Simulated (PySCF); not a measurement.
# The cost of calculations on C8H6

C8H6 (SMILES C#CC(=C=CC)C#C) has 14 atoms, and is taken here as neutral and with spin multiplicity 1. An NMR calculation at the PBE0/pcSseg-1 level (166 basis functions) finished in 25 s in PySCF, on 1 thread of an Arm Neoverse V2.

Neighbour distances: C–C 1.20 to 1.50 Å, C–H 1.05 to 1.09 Å. NMR calculations, computed with PySCF 2.14.0 (with in-house routines). Settings: pcSseg-1 (166 functions); density fitting. Each one ran with 1 thread of an Arm Neoverse V2.

| Method | Mean C shielding (ppm) | Mean H shielding (ppm) | HOMO–LUMO gap (eV) | Wall time | Notes |
| --- | --- | --- | --- | --- | --- |
| KT3 | 96.8 | 28.93 | 3.75 | 27 s |  |
| PBE0 | 90.7 | 28.90 | 5.61 | 25 s | also field gradients and fields on a grid |

No ratio is drawn from the two times, since the runs differ in settings.

Each time is the wall time of a single run on a shared host, where other jobs can slow it. The results hold for the settings shown, and need not be converged.
